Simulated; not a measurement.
# What r²SCAN and CCSD(T) cost for GeSiH2OF3

GeSiH2OF3 (SMILES F[Si](F)(F)[OH+][GeH]) has 8 atoms, and is taken here with a charge of +1 and with spin multiplicity 1. A run at the CCSD(T)/def2-SVP level (116 basis functions) finished in 14 s, on 2 threads of an Intel Xeon 6975P-C (Granite Rapids).

Neighbour distances include: Ge–O 2.05 Å, Si–F 1.57 Å, Si–O 1.73 Å, Ge–H 1.59 Å. Single points, run with an electronic-structure code. Hardware for each run: 2 threads of an Intel Xeon 6975P-C (Granite Rapids).
- PBE0 (def2-SVPD, 170 functions; also forces): 4.8 s; energy −2741.01356 hartree, HOMO–LUMO gap 4.84 eV
- MP2 (def2-TZVPP, 242 functions; 18 frozen orbitals): 5.7 s; energy −2740.13165 hartree, correlation energy −1.30900 hartree
- CCSD(T) (def2-SVP, 116 functions; 18 frozen orbitals): 14 s; energy −2739.01448 hartree, correlation energy −1.06621 hartree

No ratio to PBE0/def2-SVPD is drawn for MP2/def2-TZVPP or CCSD(T)/def2-SVP, since the runs differ in settings.

Another geometry was used too. Neighbour distances include: Ge–O 2.11 Å, Si–F 1.56 Å, Si–O 1.69 Å, Ge–H 1.60 Å. Single point, run with an electronic-structure code. Settings: def2-SVP (116 functions); no search from other starts. r²SCAN-D4 took 1.2 s on 2 threads of an Intel Xeon 6975P-C (Granite Rapids). Result: energy −2741.53573 hartree, HOMO–LUMO gap 3.13 eV.

The CCSD(T)/def2-SVP run was launched with `dft run input.yaml --threads 2 --pin off --max-ram 4350MiB --events-out events.jsonl --progress --plain --runs-dir runs`.

Each time is the wall time of a single run on a shared host, where other jobs can slow it. The times of the program are those of a development build of December 2026. Unless noted, its times include a search for a lower state from other starts. Results belong to these settings; their convergence is not shown here.
